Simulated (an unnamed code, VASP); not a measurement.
# KAg3Se2 at 2 levels of theory: results, times and hardware

The system is a crystal of composition KAg3Se2. A relaxation of cell and atoms at the r²SCAN+rVV10 level (6 atoms, 6×6×6 k mesh) finished in 2.1 h in VASP, with 1 MPI rank on an Intel Xeon.

Starting cell: 6 atoms, space group Imm2, edges of 5.642 Å, angles of 118.2°, 100.6° and 110.1°, 22.50 Å³ per atom. Relaxation of cell and atoms, computed with VASP 6.6.1. Settings: plane waves to 550 eV with PAW (Ag, K_sv, Se); a 6×6×6 k mesh; no spin polarisation. r²SCAN+rVV10 took 2.1 h with 1 MPI rank on an Intel Xeon. Result: relaxed volume 23.06 Å³/atom, no gap.

The time of r²SCAN+rVV10 includes a first relaxation with PBE, which took 26 min.

Starting cell: 6 atoms, space group Imm2, edges of 5.889 Å, angles of 122.2°, 116.5° and 91.3°, 24.24 Å³ per atom. Relaxation of cell and atoms, computed with the unnamed code. Settings: plane waves to 420 eV with PAW; a 6×6×6 k mesh; no spin polarisation; PBEsol. Result: relaxed volume 22.50 Å³/atom, no gap.

Each step of the r²SCAN+rVV10 run was launched with `mpirun -np 1 vasp_std > vasp.out`.

Each time is the wall time of a single run on a host shared with other jobs, which makes it rough. The unnamed code was a development build of December 2026. Results belong to these settings; their convergence is not shown here.
